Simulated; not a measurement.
# What PBE and r²SCAN cost for TiNi

The system is a crystal of composition TiNi. A run at the r²SCAN level (4 atoms, 8×12×8 k mesh) finished in 76 s, on 1 thread of an Arm Neoverse V2.

Cell: 4 atoms, space group Pmma, edges of 4.086, 2.856 and 4.587 Å, angles of 90°, 13.38 Å³ per atom. Single points with forces and stress, run with an electronic-structure code. Settings: no spin polarisation. Hardware for each run: 1 thread of an Arm Neoverse V2.

| Method | Basis | k mesh | Gap (eV) | Pressure (GPa) | Largest force (eV/Å) | Wall time | Notes |
| --- | --- | --- | --- | --- | --- | --- | --- |
| PBE | PAW, 420 eV | 10×14×10 | none | 4.0 | 0.170 | 2.0 min | also analysis of states |
| r²SCAN | PAW, 500 eV | 8×12×8 | none | −0.1 | 0.007 | 76 s | also Bader charges and fields on a grid |

No cost ratio is given, since the runs differ in settings.

The r²SCAN run was launched with `dft run input.yaml --threads 1 --pin off --max-ram 2560MiB --backend cpu --events-out ev --progress --plain --runs-dir out`.

Each time is the wall time of a single run on a shared host, where other jobs can slow it. The program was a development build of December 2026, and later builds may differ in speed. Results belong to these settings; their convergence is not shown here.
